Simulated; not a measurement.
# The cost of calculations on Ta24SO59

The system is a supercell of composition Ta24SO59 with a charge of +1 per cell. A run at the HSE06 level (84 atoms, 1×1×1 k mesh) took 68 s, on one NVIDIA H100 GPU and 4 threads of an AMD EPYC 7R13 (Zen 3), building on an earlier run.

Cell: 84 atoms, edges of 13.272, 13.272 and 10.709 Å, angles of 90°, 90° and 50.9°, 17.42 Å³ per atom. Single points with forces, run with an electronic-structure code. Settings: a 1×1×1 k mesh; spin-polarised; total moment held. Each one ran with one NVIDIA H100 GPU and 4 threads of an AMD EPYC 7R13 (Zen 3).
- PBEsol (plane waves to 420 eV with PAW (an earlier set); started from an earlier run): 3.6 s; gap 1.06 eV, largest force 0.021 eV/Å, net moment 1.00 μB
- r²SCAN (plane waves to 500 eV with PAW (an earlier set)): 6.3 s; gap 1.67 eV, largest force 0.202 eV/Å, net moment 1.00 μB
- HSE06 (plane waves to 420 eV with PAW (an earlier set); started from an earlier run; also populations, field gradients and analysis of states): 68 s; gap 2.75 eV, largest force 0.389 eV/Å, net moment 1.00 μB

No ratio to PBEsol is drawn for r²SCAN or HSE06, since the runs differ in settings. From PBEsol to HSE06 the gap goes from 1.06 to 2.75 eV.

Each time is the wall time of a single run on a host shared with other jobs, which makes it rough. Other jobs may have used the GPU too. The program was a development build of December 2026, and later builds may differ in speed. With spin, its times can include a search for a lower state. Gaps lie between the cell's highest filled and lowest empty level on the k mesh. Results belong to these settings; their convergence is not shown here.
